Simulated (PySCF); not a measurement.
CH3F2NS at 2 levels of theory: results, times and hardware

CH3F2NS (SMILES C=N.FSF) has 8 atoms, and is taken here as neutral and with spin multiplicity 1. An NMR calculation at the PBE0/pcSseg-2 level (229 basis functions) took 29 s in PySCF, on 1 thread of an Arm Neoverse V2.

Neighbour distances: S–F 1.65 to 1.68 Å, C–N 1.26 Å, N–H 1.02 Å, C–H 1.10 Å. No bond of normal length joins SF2 and CH3N, which come within 2.22 Å. TDDFT calculation with polarisability, run with PySCF 2.14.0 (with in-house routines). Settings: def2-SVPD (137 functions); density fitting. CAM-B3LYP (6 singlets and 2 triplets) took 14 s on 1 thread of an Arm Neoverse V2. Result: lowest singlet excitation 3.84 eV, HOMO–LUMO gap 7.46 eV.

The geometry is the same as above. NMR calculation with field gradients and a triplet excitation, run with PySCF 2.14.0 (with in-house routines). Settings: pcSseg-2 (229 functions); density fitting. PBE0 took 29 s on 1 thread of an Arm Neoverse V2. Result: mean C shielding 8.9 ppm, mean H shielding 22.30 ppm, HOMO–LUMO gap 4.76 eV.

Times are wall-clock times, each measured once on a host shared with other jobs, which makes it rough. Results belong to these settings; their convergence is not shown here.
